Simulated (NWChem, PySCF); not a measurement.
# The cost of calculations on C3H2NO

C3H2NO (SMILES C#CC([NH])=O) has 7 atoms, and is taken here as neutral and with spin multiplicity 2.

Neighbour distances include: C–O 1.25 Å, C–N 1.30 Å, C–C 1.20 to 1.43 Å, N–H 1.01 Å. Single points with forces, run with NWChem 7.3.0. Settings: unrestricted. Each one ran with 1 thread of an Intel Xeon Platinum 8259CL (Cascade Lake).
- HF (3-21G, 49 functions): 20 s; energy −242.59642 hartree, dipole 0.64 D
- B3LYP (6-31G*, 79 functions; Cartesian functions): 94 s; energy −245.33580 hartree, dipole 1.47 D

No cost ratio is given, since the runs differ in settings. ⟨S²⟩ of the unrestricted determinant reaches 1.17, against 0.75 for a pure spin state.

Another geometry was used too. Neighbour distances include: C–O 1.28 Å, C–N 1.36 Å, C–C 1.22 to 1.43 Å, N–H 1.03 Å. Single point, run with PySCF 2.14.0. Settings: pcseg-0 (49 functions); unrestricted; CCSD(T) (5 frozen orbitals). Result: energy −243.75639 hartree, correlation energy −0.50871 hartree.

⟨S²⟩ of the unrestricted determinant reaches 1.27, against 0.75 for a pure spin state. The T1 diagnostic reaches 0.064, so coupled cluster is less dependable here than usual.

The CCSD(T)/pcseg-0 run was launched with `OMP_NUM_THREADS=1 python run.py`.

Each time is the wall time of a single run on a shared host, where other jobs can slow it. The results hold for the settings shown, and need not be converged.
